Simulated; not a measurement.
# The cost of calculations on In31As33

The system is a supercell of composition In31As33 with a charge of +2 per cell. A run at the HSE06 level (64 atoms, 1×1×1 shifted k mesh) needed 50 s, on one NVIDIA GB200 GPU and 8 threads of an Arm Neoverse V2. Every run below took under a minute.

Cell: 64 atoms, edges of 12.175 Å, angles of 90°, 28.20 Å³ per atom. Single point with forces, populations and analysis of states, run with an electronic-structure code. Settings: plane waves to 420 eV with PAW; a 1×1×1 shifted k mesh; no spin polarisation; symmetry off. HSE06 took 50 s on one NVIDIA GB200 GPU and 8 threads of an Arm Neoverse V2. Result: largest force 0.137 eV/Å.

At one k point in this cell, the results of HSE06 may be off.

Starting cell: 64 atoms, edges of 12.175 Å, angles of 90°, 28.20 Å³ per atom. Its atoms' positions may differ from those above. Relaxation of the atoms, computed with an electronic-structure code. Further output: populations. Settings: plane waves to 420 eV with PAW; a 1×1×1 shifted k mesh; no spin polarisation; symmetry off. PBEsol took 4.3 s on one NVIDIA GB200 GPU and 8 threads of an Arm Neoverse V2. Result: gap 0.42 eV.

The HSE06 run was launched with `dft run in.yaml --threads 8 --pin off --max-ram 118750MiB --runs-dir r --events-out ev --progress --plain --backend cuda --devices 0, --max-vram 170GiB`.

Times are wall-clock times, each measured once on a shared host, where other jobs can slow it. Other jobs may have used the GPU too. The times of the program are those of a development build of December 2026. Gaps lie between the cell's highest filled and lowest empty level on the k mesh. Results belong to these settings; their convergence is not shown here.
